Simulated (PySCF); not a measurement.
# What HCTH407 and PBE0 cost for C4H12BN

C4H12BN (SMILES CC(C)(C)BN) has 18 atoms, and is taken here as neutral and with spin multiplicity 1. A TDDFT calculation at the PBE0/def2-SVPD level (216 basis functions) took 33 s in PySCF, on 1 thread of an Arm Neoverse V1.

Neighbour distances include: C–C 1.53 to 1.54 Å, B–N 1.38 Å, B–C 1.61 Å, N–H 1.01 Å. TDDFT calculations with polarisability, run with PySCF 2.14.0 (with in-house routines). Settings: density fitting. Each one ran with 1 thread of an Arm Neoverse V1.

| Method | Basis | Lowest singlet excitation (eV) | HOMO–LUMO gap (eV) | Wall time | Notes |
| --- | --- | --- | --- | --- | --- |
| HCTH407 | pcSseg-0 (78 functions) | 6.95 | 6.81 | 11 s | 1 singlet and 5 triplets |
| PBE0 | def2-SVPD (216 functions) | 6.80 | 8.26 | 33 s | 6 singlets and 2 triplets |

No cost ratio is given, since the runs differ in settings.

Times are wall-clock times, each measured once on a host shared with other jobs, which makes it rough. The results hold for the settings shown, and need not be converged.
